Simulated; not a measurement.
# Timings for Al6Sb6: PBE and PBE0

Al6Sb6 has 12 atoms, and is taken here with a charge of −1 and with spin multiplicity 2. A run at the PBE0-D4/def2-SVP level (264 basis functions) took 2.0 min, on 4 threads of an Arm Neoverse V2.

Neighbour distances: Sb–Sb 3.29 Å, Al–Sb 2.50 to 3.16 Å, Al–Al 2.68 to 2.94 Å. Single points, computed with an electronic-structure code. Settings: def2-SVP (264 functions); unrestricted; no search from other starts; core potential. Hardware for each run: 4 threads of an Arm Neoverse V2.

| Method | Energy (hartree) | Wall time | Notes |
| --- | --- | --- | --- |
| PBE-D4 | −2895.34283 | 71 s | started from an earlier run |
| PBE0-D4 | −2895.52727 | 2.0 min |  |

No cost ratio is given, since the runs differ in settings.

The PBE0-D4 run was launched with `dft run in.yaml --threads 4 --pin off --events-out ev --progress --plain --max-ram 6963MiB`.

Each time is the wall time of a single run on a shared host, where other jobs can slow it. The times of the program are those of a development build of December 2026. Results belong to these settings; their convergence is not shown here.
